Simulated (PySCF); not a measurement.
# ErNH3Cl3 at 2 levels of theory: results, times and hardware

ErNH3Cl3 has 8 atoms, and is taken here as neutral and with spin multiplicity 1. A run at the TPSSh level (116 basis functions) finished in 11 s in PySCF, on 2 threads of an Arm Neoverse V1, building on an earlier run. Every run below took under a minute.

Neighbour distances: Er–Cl 2.47 Å, Er–N 2.42 Å, N–H 1.02 Å. Single points with forces, computed with PySCF 2.14.0. Settings: Er lcecp-1-SVP with ECP57, Cl def2-SVP, N def2-SVP, H def2-SVP (116 functions); density fitting; 11 f electrons in the core, outside the multiplicity; started from an earlier run. Each one ran with 2 threads of an Arm Neoverse V1.

| Method | Energy (hartree) | HOMO–LUMO gap (eV) | Dipole (D) | Wall time |
| --- | --- | --- | --- | --- |
| PBE | −1474.61569 | 5.29 | 5.44 | 8.1 s |
| TPSSh | −1475.29605 | 6.48 | 5.47 | 11 s |

No cost ratio is given, because of a start from an earlier run.

The TPSSh run was launched with `OMP_NUM_THREADS=2 python run.py`.

Times are wall-clock times, each measured once on a host shared with other jobs, which makes it rough. Results belong to these settings; their convergence is not shown here.
